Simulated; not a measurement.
# GeSi2N4 at 4 levels of theory: results, times and hardware

The system is a crystal of composition GeSi2N4. A run at the HSE06 level (14 atoms, 2×6×2 k mesh) needed 31 s, on one NVIDIA H100 GPU and 2 threads of an AMD EPYC 7R13 (Zen 3).

Cell: 14 atoms, space group Pm, edges of 7.775, 2.962 and 7.727 Å, angles of 90°, 120° and 90°, 11.01 Å³ per atom. Single points with forces, stress and bands on a path, computed with an electronic-structure code. Settings: no spin polarisation. Hardware for each run: one NVIDIA H100 GPU and 2 threads of an AMD EPYC 7R13 (Zen 3).

| Method | Basis | k mesh | Gap (eV) | Pressure (GPa) | Largest force (eV/Å) | Wall time | Notes |
| --- | --- | --- | --- | --- | --- | --- | --- |
| PBE | PAW, 420 eV | 4×8×4 | 3.74 | 6.0 | 0.171 | 2.3 s |  |
| r²SCAN | PAW, 500 eV | 4×8×4 | 4.27 | 0.0 | 0.002 | 3.3 s | also fields on a grid |
| HSE06 | PAW, 420 eV | 2×6×2 | 5.26 | −0.6 | 0.066 | 31 s | also fields on a grid |
| PBE0 | PAW, 420 eV | 2×6×2 | 6.01 | −0.8 | 0.068 | 30 s | also fields on a grid |

No ratio to PBE is drawn for r²SCAN, HSE06 or PBE0, since the runs differ in settings.

Starting cell: 14 atoms, space group Pm, edges of 7.843, 2.986 and 7.789 Å, angles of 90°, 120° and 90°, 11.29 Å³ per atom. Relaxation of cell and atoms, run with an electronic-structure code. Settings: plane waves to 500 eV with PAW; a 4×8×4 k mesh; no spin polarisation. r²SCAN took 6.5 s on one NVIDIA H100 GPU and 2 threads of an AMD EPYC 7R13 (Zen 3). Result: relaxed volume 11.01 Å³/atom, gap 4.27 eV.

Each time is the wall time of a single run on a shared host, where other jobs can slow it. Other jobs may have used the GPU too. The program was a development build of December 2026, and later builds may differ in speed. Gaps are read on the k mesh, which can miss the band edges. The results hold for the settings shown, and need not be converged.
